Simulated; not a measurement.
# The cost of calculations on AlGeSiH4

AlGeSiH4 has 7 atoms, and is taken here as neutral and with spin multiplicity 2. A run at the CCSD(T)/def2-SVP level (88 basis functions) needed 11 s, on 2 threads of an Arm Neoverse V2. Every run below took under a minute.

Neighbour distances include: Ge–Si 2.53 Å, Al–Ge 2.67 Å, Al–Si 2.42 Å, Ge–H 1.72 Å. Single points, computed with an electronic-structure code. Settings: unrestricted. Each one ran with 2 threads of an Arm Neoverse V2.

| Method | Basis | Energy (hartree) | Correlation energy (hartree) | Wall time | Notes |
| --- | --- | --- | --- | --- | --- |
| MP2 | def2-TZVPP (188 functions) | −2608.93609 | −0.43805 | 8.1 s | 19 frozen orbitals |
| CCSD(T) | def2-SVP (88 functions) | −2608.47635 | −0.43061 | 11 s | 19 frozen orbitals |

No ratio is drawn from the two times, since the runs differ in settings.

The CCSD(T)/def2-SVP run was launched with `dft run input.yaml --threads 2 --pin off --max-ram 4350MiB --events-out events.jsonl --progress --plain --runs-dir runs`.

Times are wall-clock times, each measured once on a shared host, where other jobs can slow it. The times of the program are those of a development build of December 2026. Unless noted, its times include a search for a lower state from other starts. The results hold for the settings shown, and need not be converged.
